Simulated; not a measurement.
# The cost of calculations on C2H3FS

C2H3FS (SMILES C=C(F)S) has 7 atoms, and is taken here as neutral and with spin multiplicity 3, which need not be its ground state. A run at the r²SCAN-D4/def2-SVP level (75 basis functions) took 2.2 s, on 2 threads of an Intel Xeon at 2.7 GHz. Every run below took under ten seconds.

Neighbour distances include: C–S 1.75 Å, C–F 1.34 Å, C–C 1.32 Å, S–H 1.34 Å. Single point with forces, computed with an electronic-structure code. Settings: aug-cc-pVDZ (123 functions); unrestricted. SVWN5 took 6.5 s on 2 threads of an Arm Neoverse V2. Result: energy −573.15739 hartree, dipole 1.69 D.

Another geometry was used too. Neighbour distances include: C–S 1.77 Å, C–F 1.34 Å, C–C 1.32 Å, S–H 1.33 Å. Single point, computed with an electronic-structure code. Settings: def2-SVP (75 functions); unrestricted; no search from other starts. r²SCAN-D4 took 2.2 s on 2 threads of an Intel Xeon at 2.7 GHz. Result: energy −575.48817 hartree.

The r²SCAN-D4/def2-SVP run was launched with `dft run input.yaml --threads 2 --pin off --max-ram 5220MiB --events-out events.jsonl --progress --plain --runs-dir runs`.

Times are wall-clock times, each measured once on a host shared with other jobs, which makes it rough. The times of the program are those of a development build of December 2026. Unless noted, its times include a search for a lower state from other starts. Results belong to these settings; their convergence is not shown here.
